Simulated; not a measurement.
# Timings for C4H5FN2S: r²SCAN, CCSD(T) and more

C4H5FN2S (SMILES CCc1nsc(F)n1) has 13 atoms, and is taken here as neutral and with spin multiplicity 1. A run at the CCSD(T)/def2-SVP level (141 basis functions) finished in 17 s, on 4 threads of an Intel Xeon Platinum 8375C (Ice Lake).

Neighbour distances include: N–S 1.69 Å, C–S 1.75 Å, C–F 1.32 Å, C–N 1.30 to 1.38 Å. Single points, run with an electronic-structure code. Hardware for each run: 4 threads of an Intel Xeon Platinum 8375C (Ice Lake).
- MP2 (def2-TZVPP, 329 functions; 12 frozen orbitals): 6.6 s; energy −761.85232 hartree, correlation energy −1.46864 hartree
- CCSD(T) (def2-SVP, 141 functions; 12 frozen orbitals): 17 s; energy −761.07958 hartree, correlation energy −1.26722 hartree

No cost ratio is given, since the runs differ in settings.

Another geometry was used too. Neighbour distances include: N–S 1.63 Å, C–S 1.75 Å, C–F 1.31 Å, C–N 1.28 to 1.36 Å. Single point, run with an electronic-structure code. Settings: def2-SVP (141 functions); no search from other starts. r²SCAN-D4 took 1.3 s on 4 threads of an Intel Xeon Platinum 8375C (Ice Lake). Result: energy −762.34896 hartree.

The CCSD(T)/def2-SVP run was launched with `dft run input.yaml --threads 4 --pin off --max-ram 7830MiB --events-out events.jsonl --progress --plain --runs-dir runs`.

Each time is the wall time of a single run on a shared host, where other jobs can slow it. The times of the program are those of a development build of December 2026. Unless noted, its times include a search for a lower state from other starts. Results belong to these settings; their convergence is not shown here.
